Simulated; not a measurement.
# Timings for GaGeNH2F2: HF and r²SCAN

GaGeNH2F2 has 7 atoms, and is taken here as neutral and with spin multiplicity 3, which need not be its ground state. A run at the r²SCAN-D4/def2-SVP level (116 basis functions) needed 5.1 s, on 2 threads of an Intel Xeon Platinum 8259CL (Cascade Lake). Every run below took under a minute.

Neighbour distances include: Ge–F 2.19 Å, Ga–F 1.84 to 2.10 Å, Ge–N 2.07 Å, Ga–N 2.22 Å. Single points, run with an electronic-structure code. Settings: unrestricted. Each run used 2 threads of an Intel Xeon Platinum 8259CL (Cascade Lake).
- r²SCAN-D4 (def2-SVP, 116 functions; no search from other starts): 5.1 s; energy −4256.72531 hartree
- HF (STO-3G, 53 functions): 14 s; energy −4203.66935 hartree

No cost ratio is given, since the runs differ in settings.

The r²SCAN-D4/def2-SVP run was launched with `dft run input.yaml --threads 2 --pin off --max-ram 4350MiB --events-out events.jsonl --progress --plain --runs-dir runs`.

Each time is the wall time of a single run on a shared host, where other jobs can slow it. The times of the program are those of a development build of December 2026. Unless noted, its times include a search for a lower state from other starts. Results belong to these settings; their convergence is not shown here.
